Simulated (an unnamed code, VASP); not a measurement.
# Ta16: results and run times by method

The system is an interface cell of composition Ta16. A relaxation of the atoms and part of the cell at the r²SCAN+rVV10 level (16 atoms, 9×7×3 k mesh) finished in 3.3 min in the unnamed code, on 4 threads of an Intel Xeon Platinum 8488C (Sapphire Rapids).

Starting cell: 16 atoms, edges of 2.853, 4.659 and 22.003 Å, angles of 90°. Relaxation of the atoms and part of the cell, run with the unnamed code. Settings: plane waves to 500 eV with PAW (an earlier set); a 9×7×3 k mesh; no spin polarisation. r²SCAN+rVV10 took 3.3 min on 4 threads of an Intel Xeon Platinum 8488C (Sapphire Rapids). Result: no gap.

Another structure of this composition: 16 atoms, edges of 2.841, 4.639 and 21.472 Å, angles of 90°. Single point with forces, stress and fields on a grid, computed with VASP 6.6.1. Settings: plane waves to 400 eV with PAW (Ta_pv); a 12×8×3 k mesh; no spin polarisation; PBEsol. Result: no gap.

The r²SCAN+rVV10 run was launched with `dft run input.yaml --threads 4 --pin off --max-ram 10240MiB --backend cpu --events-out ev --progress --plain --runs-dir out`.

Each time is the wall time of a single run on a shared host, where other jobs can slow it. The unnamed code was a development build of December 2026, and later builds may differ in speed. Results belong to these settings; their convergence is not shown here.
